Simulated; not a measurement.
# The cost of calculations on CHNaSi

CHNaSi (SMILES [CH]1=[Si+][Na-]1) has 4 atoms, and is taken here as neutral and with spin multiplicity 3, which need not be its ground state. A run at the CCSD(T)/def2-TZVPP level (119 basis functions) needed 84 s, on 1 thread of an Arm Neoverse V1.

Neighbour distances: Na–Si 2.85 Å, Si–C 1.81 Å, Na–C 2.38 Å, C–H 1.09 Å. Single points, computed with an electronic-structure code. Settings: unrestricted. Each one ran with 1 thread of an Arm Neoverse V1.
- PBE0 (def2-TZVPD, 124 functions; also forces): 15 s; energy −490.09055 hartree, dipole 6.37 D
- CCSD(T) (def2-TZVPP, 119 functions; 7 frozen orbitals): 84 s; energy −489.57472 hartree, correlation energy −0.44711 hartree

No ratio is drawn from the two times, since the runs differ in settings.

Another geometry was used too. Neighbour distances: Na–Si 2.74 Å, Si–C 1.80 Å, Na–C 2.56 Å, C–H 1.11 Å. Single point, run with an electronic-structure code. Settings: def2-SVP (52 functions); unrestricted; no search from other starts. r²SCAN-D4 took 6.3 s on 1 thread of an Arm Neoverse V1. Result: energy −490.07670 hartree.

The CCSD(T)/def2-TZVPP run was launched with `dft run input.yaml --threads 1 --pin off --max-ram 2610MiB --events-out events.jsonl --progress --plain --runs-dir runs`.

Each time is the wall time of a single run on a host shared with other jobs, which makes it rough. The times of the program are those of a development build of December 2026. Unless noted, its times include a search for a lower state from other starts. Results belong to these settings; their convergence is not shown here.
